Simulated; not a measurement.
# BSnHOCl at 2 levels of theory: results, times and hardware

BSnHOCl has 5 atoms, and is taken here as neutral and with spin multiplicity 2. A run at the r²SCAN-D4/def2-SVP level (77 basis functions) finished in 13 s, on 1 thread of an AMD EPYC (Zen 3).

Neighbour distances: Sn–Cl 2.34 Å, B–O 1.21 Å, B–H 1.16 Å. No bond of normal length joins BHO and SnCl, which come within 2.93 Å. Single points, run with an electronic-structure code. Settings: unrestricted. Each run used 1 thread of an AMD EPYC (Zen 3).

| Method | Basis | Energy (hartree) | Wall time | Notes |
| --- | --- | --- | --- | --- |
| r²SCAN-D4 | def2-SVP (77 functions) | −775.00409 | 13 s | no search from other starts; core potential |
| HF | STO-3G (47 functions) | −6516.71953 | 12 s |  |

No ratio is drawn from the two times, since the runs differ in settings.

The r²SCAN-D4/def2-SVP run was launched with `dft run input.yaml --threads 1 --pin off --max-ram 2610MiB --events-out events.jsonl --progress --plain --runs-dir runs`.

Each time is the wall time of a single run on a host shared with other jobs, which makes it rough. The times of the program are those of a development build of December 2026. Unless noted, its times include a search for a lower state from other starts. Results belong to these settings; their convergence is not shown here.
